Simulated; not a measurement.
The cost of calculations on C2H5NSi

C2H5NSi (SMILES C1=NC[SiH2]1) has 9 atoms, and is taken here as neutral and with spin multiplicity 1. A run at the CCSD(T)/def2-TZVPP level (205 basis functions) finished in 71 s, on 2 threads of an Arm Neoverse V1. Every run below took under five minutes.

Neighbour distances: Si–C 1.87 to 1.90 Å, C–N 1.28 to 1.49 Å, Si–H 1.49 Å, C–H 1.09 Å. Single points, run with an electronic-structure code. Hardware for each run: 2 threads of an Arm Neoverse V1.

Method      Basis                       Energy (hartree)  Correlation energy (hartree)  HOMO–LUMO gap (eV)  Dipole (D)  Wall time  Notes
LDA         def2-TZVPP (205 functions)  −421.11642        –                             3.48                –           1.4 s
BLYP-D4     def2-TZVPP (205 functions)  −423.42202        –                             3.63                –           2.4 s
B97M-V      def2-TZVPP (205 functions)  −423.38150        –                             4.24                –           11 s
r²SCAN-D4   def2-TZVPP (205 functions)  −423.35697        –                             4.02                1.50        6.0 s      also forces
HSE06-D4    def2-TZVPP (205 functions)  −423.17131        –                             5.27                –           3.6 s
PBE0-D4     def2-TZVPP (205 functions)  −423.18571        –                             6.06                –           3.1 s
r²SCAN0-D4  def2-TZVPP (205 functions)  −423.33604        –                             6.33                –           6.0 s
B2PLYP      def2-TZVPP (205 functions)  −423.22702        –                             –                   –           6.0 s      8 frozen orbitals
MP2         def2-QZVPP (391 functions)  −422.72923        −0.68632                      –                   –           29 s       8 frozen orbitals
RPA@PBE     def2-TZVPP (205 functions)  −423.05858        −1.07881                      –                   –           6.5 s      8 frozen orbitals
CCSD(T)     def2-TZVPP (205 functions)  −422.73678        −0.70900                      –                   –           71 s       8 frozen orbitals

On like hardware and at like settings, B2PLYP/def2-TZVPP took about 4.1 times as long as LDA/def2-TZVPP, RPA@PBE/def2-TZVPP about 4.5 times and CCSD(T)/def2-TZVPP about 49 times. No ratio to LDA/def2-TZVPP is drawn for r²SCAN-D4/def2-TZVPP or MP2/def2-QZVPP, since the runs differ in settings.

The CCSD(T)/def2-TZVPP run was launched with:
    dft run in.yaml --threads 2 --pin off --events-out ev --progress --plain --max-ram 4352MiB

Times are wall-clock times, each measured once on a host shared with other jobs, which makes it rough. The times of the program are those of a development build of December 2026. Unless noted, its times include a search for a lower state from other starts. Results belong to these settings; their convergence is not shown here.
